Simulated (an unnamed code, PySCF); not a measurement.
How long does PBE0 take for C4HFN2O?

C4HFN2O (SMILES N#Cc1cc(F)no1) has 9 atoms, and is taken here as neutral and with spin multiplicity 1. An NMR calculation at the PBE0/pcSseg-1 level (141 basis functions) needed 6.8 s in PySCF, on 1 thread of an AMD EPYC 9R45 (Zen 5).

Neighbour distances include: C–F 1.31 Å, N–O 1.34 Å, C–O 1.35 Å, C–N 1.14 to 1.31 Å. NMR calculations, computed with PySCF 2.14.0 (with in-house routines). Settings: pcSseg-1 (141 functions); density fitting. Each run used 1 thread of an AMD EPYC 9R45 (Zen 5).

Method  Mean C shielding (ppm)  Mean H shielding (ppm)  HOMO–LUMO gap (eV)  Wall time  Notes
BP86    42.0                    24.40                   4.38                5.6 s      continuum solvent, methanol
PBE0    46.2                    24.90                   6.34                6.8 s

No ratio is drawn from the two times, since the runs differ in settings.

Neighbour distances include: C–F 1.31 Å, N–O 1.34 Å, C–O 1.35 Å, C–N 1.14 to 1.31 Å. Single point, computed with the unnamed code. Settings: def2-SVP (117 functions); no search from other starts. r²SCAN-D4 result: energy −436.94820 hartree.

The r²SCAN-D4/def2-SVP run was launched with:
    dft run input.yaml --threads 2 --pin off --max-ram 4350MiB --events-out events.jsonl --progress --plain --runs-dir runs

Times are wall-clock times, each measured once on a host shared with other jobs, which makes it rough. The unnamed code was a development build of December 2026. Results belong to these settings; their convergence is not shown here.
